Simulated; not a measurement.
# The cost of calculations on Rb3HS2O8

The system is a periodic cell of composition Rb3HS2O8. A run at the r²SCAN level (56 atoms, 3×3×3 k mesh) took 2.6 min, on 4 threads of an Arm Neoverse V1. Every run below took under five minutes.

Cell: 56 atoms, space group C2/m, edges of 11.670, 11.670 and 8.162 Å, angles of 109.6°, 109.6° and 60.6°, 15.94 Å³ per atom. Single points with forces, stress, populations and field gradients, run with an electronic-structure code. Settings: a 3×3×3 k mesh; no spin polarisation. Hardware for each run: 4 threads of an Arm Neoverse V1.
- PBE (plane waves to 420 eV with PAW): 1.7 min; gap 4.66 eV, pressure 1.5 GPa, largest force 0.010 eV/Å
- r²SCAN (plane waves to 500 eV with PAW): 2.6 min; gap 5.30 eV, pressure −2.2 GPa, largest force 0.778 eV/Å

No cost ratio is given, since the runs differ in settings.

The r²SCAN run was launched with `dft run input.yaml --threads 4 --pin off --max-ram 8192MiB --backend cpu --events-out ev --progress --plain --runs-dir out`.

Times are wall-clock times, each measured once on a host shared with other jobs, which makes it rough. The times of the program are those of a development build of December 2026. Gaps are read on the k mesh, which can miss the band edges. Results belong to these settings; their convergence is not shown here.
